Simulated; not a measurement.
# CH8N3V at 2 levels of theory: results, times and hardware

CH8N3V has 13 atoms, and is taken here as neutral and with spin multiplicity 1. A run at the r²SCAN-D4/def2-SVP level (127 basis functions) needed 5.1 s, on 2 threads of an Arm Neoverse V2. Every run below took under ten seconds.

Neighbour distances include: V–N 1.88 to 2.64 Å, V–C 2.10 Å, C–N 1.31 to 1.38 Å, V–H 1.52 to 1.55 Å. Single points, run with an electronic-structure code. Each one ran with 2 threads of an Arm Neoverse V2.

| Method | Basis | Energy (hartree) | HOMO–LUMO gap (eV) | Wall time | Notes |
| --- | --- | --- | --- | --- | --- |
| r²SCAN-D4 | def2-SVP (127 functions) | −1150.64347 | 0.68 | 5.1 s | no search from other starts |
| HF | STO-3G (46 functions) | −1136.23638 | – | 0.48 s |  |

No cost ratio is given, since the runs differ in settings.

The r²SCAN-D4/def2-SVP run was launched with `dft run input.yaml --threads 2 --pin off --max-ram 6090MiB --events-out events.jsonl --progress --plain --runs-dir runs`.

Each time is the wall time of a single run on a shared host, where other jobs can slow it. The program was a development build of December 2026, and later builds may differ in speed. Unless noted, its times include a search for a lower state from other starts. Results belong to these settings; their convergence is not shown here.
